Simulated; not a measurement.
# What PBE and r²SCAN cost for Na4ZnAlP3O12

The system is a periodic cell of composition Na4ZnAlP3O12. A run at the r²SCAN level (42 atoms, 3×3×3 k mesh) took 3.2 min, on 1 thread of an Arm Neoverse V2. Every run below took under five minutes.

Cell: 42 atoms, space group R3c, edges of 8.822 Å, angles of 60.5°, 11.69 Å³ per atom. Single points with forces, stress, populations and field gradients, computed with an electronic-structure code. Settings: a 3×3×3 k mesh; no spin polarisation. Hardware for each run: 1 thread of an Arm Neoverse V2.

| Method | Basis | Gap (eV) | Pressure (GPa) | Largest force (eV/Å) | Wall time | Notes |
| --- | --- | --- | --- | --- | --- | --- |
| PBE | PAW, 420 eV | 4.12 | −0.2 | 0.155 | 1.8 min | also fields on a grid |
| r²SCAN | PAW, 500 eV | 4.74 | −5.7 | 0.519 | 3.2 min |  |

No ratio is drawn from the two times, since the runs differ in settings.

The r²SCAN run was launched with `dft run input.yaml --threads 1 --pin off --max-ram 2560MiB --backend cpu --events-out ev --progress --plain --runs-dir out`.

Times are wall-clock times, each measured once on a host shared with other jobs, which makes it rough. The program was a development build of December 2026, and later builds may differ in speed. Gaps are read on the k mesh, which can miss the band edges. Results belong to these settings; their convergence is not shown here.
